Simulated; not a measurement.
# What PBE and CCSD(T) cost for MgPH2

MgPH2 has 4 atoms, and is taken here with a charge of +1 and with spin multiplicity 3, which need not be its ground state. A run at the CCSD(T)/def2-QZVPP level (193 basis functions) needed 32 s, on 4 threads of an Arm Neoverse V2. Every run below took under five minutes.

Neighbour distances: Mg–P 2.69 Å, P–H 1.42 Å, Mg–H 1.80 Å. Single points, computed with an electronic-structure code. Settings: unrestricted.

| Method | Basis | Energy (hartree) | Correlation energy (hartree) | Wall time | Hardware | Notes |
| --- | --- | --- | --- | --- | --- | --- |
| BLYP | def2-QZVPP (193 functions) | −542.29237 | – | 19 s | 1 thread, Arm Neoverse V2 |  |
| PBE | def2-QZVPP (193 functions) | −541.99913 | – | 15 s | 1 thread, Arm Neoverse V2 |  |
| B97M-V | def2-QZVPP (193 functions) | −542.15299 | – | 69 s | 1 thread, Arm Neoverse V2 |  |
| r²SCAN | def2-QZVPP (193 functions) | −542.23100 | – | 18 s | 1 thread, Arm Neoverse V2 |  |
| HF | def2-QZVPP (193 functions) | −541.21068 | – | 18 s | 1 thread, Arm Neoverse V2 |  |
| B3LYP | def2-QZVPP (193 functions) | −542.32487 | – | 13 s | 1 thread, Arm Neoverse V2 |  |
| PBE0 | def2-QZVPP (193 functions) | −542.04551 | – | 9.0 s | 1 thread, Arm Neoverse V2 |  |
| ωB97M-V | def2-QZVPP (193 functions) | −542.23632 | – | 24 s | 1 thread, Arm Neoverse V2 |  |
| B2PLYP | def2-QZVPP (193 functions) | −542.04358 | – | 15 s | 1 thread, Arm Neoverse V2 | 10 frozen orbitals |
| CCSD(T) | def2-TZVPP (102 functions) | −541.37440 | −0.18278 | 6.5 s | 1 × NVIDIA H100 + 2 threads, AMD EPYC 7R13 (Zen 3) | 10 frozen orbitals |
| CCSD(T) | def2-QZVPP (193 functions) | −541.40369 | −0.19300 | 32 s | 4 threads, Arm Neoverse V2 | 10 frozen orbitals |

No ratio to PBE/def2-QZVPP is drawn for the higher levels, because of different hardware or settings or searches for a lower state.

The CCSD(T)/def2-QZVPP run was launched with `dft run in.yaml --threads 4 --pin off --events-out ev --progress --plain --max-ram 9574MiB`.

Each time is the wall time of a single run on a shared host, where other jobs can slow it. Other jobs may have used the GPU too. The times of the program are those of a development build of December 2026. Unless noted, its times include a search for a lower state from other starts. Results belong to these settings; their convergence is not shown here.
